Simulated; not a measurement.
# Timings for Ti35InO72: PBEsol and HSE06

The system is a supercell of composition Ti35InO72 with a charge of −1 per cell. A relaxation of the atoms at the HSE06 level (108 atoms, 1×1×1 shifted k mesh) took 97 s, on one NVIDIA GB300 GPU and 8 threads of an Arm Neoverse V2.

Starting cell: 108 atoms, edges of 11.311, 11.311 and 9.548 Å, angles of 90°, 11.31 Å³ per atom. Relaxation of the atoms, run with an electronic-structure code. Further output: populations and analysis of states. Settings: plane waves to 420 eV with PAW; a 1×1×1 shifted k mesh; no spin polarisation; symmetry off. HSE06 took 97 s on one NVIDIA GB300 GPU and 8 threads of an Arm Neoverse V2. Result: gap 4.10 eV.

Starting cell: 108 atoms, edges of 11.311, 11.311 and 9.548 Å, angles of 90°, 11.31 Å³ per atom. Its atoms' positions may differ from those above. Relaxation of the atoms, run with an electronic-structure code. Further output: populations. Settings: plane waves to 420 eV with PAW; a 1×1×1 shifted k mesh; no spin polarisation; symmetry off. PBEsol took 13 s on one NVIDIA GB300 GPU and 8 threads of an Arm Neoverse V2. Result: gap 2.52 eV.

The HSE06 run was launched with `dft run in.yaml --threads 8 --pin off --max-ram 118750MiB --runs-dir r --events-out ev --progress --plain --backend cuda --devices 0,`.

Each time is the wall time of a single run on a shared host, where other jobs can slow it. Other jobs may have used the GPU too. The program was a development build of December 2026, and later builds may differ in speed. Gaps lie between the cell's highest filled and lowest empty level on the k mesh. Results belong to these settings; their convergence is not shown here.
